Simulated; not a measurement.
# How long does PBE0 take for C12H27O3P?

C12H27O3P has 43 atoms, and is taken here with a charge of −1 and with spin multiplicity 2. A run at the PBE0-D4/def2-TZVP level (664 basis functions) took 10 s, on one NVIDIA H100 GPU and 2 threads of an AMD EPYC 7R13 (Zen 3). Every run below took under a minute.

Neighbour distances include: P–O 1.50 to 1.65 Å, C–P 1.81 Å, C–C 1.53 to 1.54 Å, O–H 0.98 Å. Single points, run with an electronic-structure code. Settings: def2-TZVP (664 functions); unrestricted; no search from other starts; density fitting. Hardware for each run: one NVIDIA H100 GPU and 2 threads of an AMD EPYC 7R13 (Zen 3).

| Method | Energy (hartree) | Wall time | Notes |
| --- | --- | --- | --- |
| PBE-D4 | −1039.89510 | 7.0 s | started from an earlier run |
| HF | −1035.74320 | 4.8 s | started from an earlier run |
| PBE0-D4 | −1039.98757 | 10 s |  |

No ratio to PBE-D4 is drawn for PBE0-D4, since the runs differ in settings. The highest filled level lies above zero in at least one run, where the extra charge is then held only by the finite basis.

The PBE0-D4 run was launched with `dft run in.yaml --threads 2 --pin off --events-out ev --progress --plain --max-ram 32768MiB --backend cuda --devices 0, --max-vram 18GiB`.

Times are wall-clock times, each measured once on a host shared with other jobs, which makes it rough. Other jobs may have used the GPU too. The times of the program are those of a development build of December 2026. The results hold for the settings shown, and need not be converged.
